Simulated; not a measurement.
GeH6O2: results and run times by method

GeH6O2 (SMILES OO.[GeH4]) has 9 atoms, and is taken here as neutral and with spin multiplicity 1. A run at the CCSD(T)/def2-TZVPPD level (236 basis functions) needed 69 s, on 4 threads of an Intel Xeon Platinum 8488C (Sapphire Rapids). Every run below took under five minutes.

Neighbour distances: O–O 1.42 Å, Ge–H 1.53 to 1.54 Å, O–H 0.97 Å. No bond of normal length joins GeH4 and H2O2, which come within 2.00 Å. Single points, computed with an electronic-structure code. Each run used 4 threads of an Intel Xeon Platinum 8488C (Sapphire Rapids).

Method     Basis                        Energy (hartree)  Correlation energy (hartree)  HOMO–LUMO gap (eV)  Wall time  Notes
PBE-D4     def2-TZVPPD (236 functions)  −2230.53436       –                             –                   1.2 s
revPBE-D4  def2-TZVPPD (236 functions)  −2230.81918       –                             –                   1.2 s
B97M-V     def2-TZVPPD (236 functions)  −2230.57819       –                             –                   3.3 s
r²SCAN-D4  def2-TZVPPD (236 functions)  −2230.92404       –                             –                   2.1 s
HF         STO-3G (34 functions)        −2202.83364       –                             –                   0.15 s
B3LYP-D4   def2-TZVPPD (236 functions)  −2231.07329       –                             –                   1.7 s
HSE06-D4   def2-TZVPPD (236 functions)  −2230.57797       –                             –                   1.9 s
PBE0-D4    def2-TZVPPD (236 functions)  −2230.58505       –                             8.16                1.8 s
B2PLYP     def2-TZVPPD (236 functions)  −2230.53886       –                             –                   3.9 s      11 frozen orbitals
MP2        def2-QZVPPD (425 functions)  −2229.65601       −1.08200                      –                   14 s       11 frozen orbitals
CCSD(T)    def2-TZVPPD (236 functions)  −2229.36266       −0.83690                      –                   69 s       11 frozen orbitals

With matching settings and hardware, PBE0-D4/def2-TZVPPD took about 1.4 times as long as PBE-D4/def2-TZVPPD, B2PLYP/def2-TZVPPD about 3.1 times and CCSD(T)/def2-TZVPPD about 55 times. No ratio to PBE-D4/def2-TZVPPD is drawn for MP2/def2-QZVPPD, since the runs differ in settings.

The CCSD(T)/def2-TZVPPD run was launched with:
    dft run in.yaml --threads 4 --pin off --events-out ev --progress --plain --max-ram 9574MiB

Times are wall-clock times, each measured once on a shared host, where other jobs can slow it. The program was a development build of December 2026, and later builds may differ in speed. Unless noted, its times include a search for a lower state from other starts. Results belong to these settings; their convergence is not shown here.
